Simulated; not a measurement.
# How long does PBE0 take for B7P6Cl3?

B7P6Cl3 has 16 atoms, and is taken here as neutral and with spin multiplicity 3, which need not be its ground state. A run at the PBE0-D4/def2-SVP level (260 basis functions) finished in 39 s, on 4 threads of an AMD EPYC 7B13 (Zen 3).

Neighbour distances: P–P 2.20 to 2.21 Å, B–Cl 1.71 to 1.76 Å, B–P 1.73 to 2.06 Å, B–B 1.66 to 2.01 Å. Single points, run with an electronic-structure code. Settings: def2-SVP (260 functions); unrestricted; no search from other starts. Each one ran with 4 threads of an AMD EPYC 7B13 (Zen 3).

| Method | Energy (hartree) | Wall time | Notes |
| --- | --- | --- | --- |
| PBE-D4 | −3599.86068 | 18 s | started from an earlier run |
| PBE0-D4 | −3600.14645 | 39 s |  |

No ratio is drawn from the two times, since the runs differ in settings.

The PBE0-D4 run was launched with `dft run in.yaml --threads 4 --pin off --events-out ev --progress --plain --max-ram 6963MiB`.

Each time is the wall time of a single run on a host shared with other jobs, which makes it rough. The times of the program are those of a development build of December 2026. The results hold for the settings shown, and need not be converged.
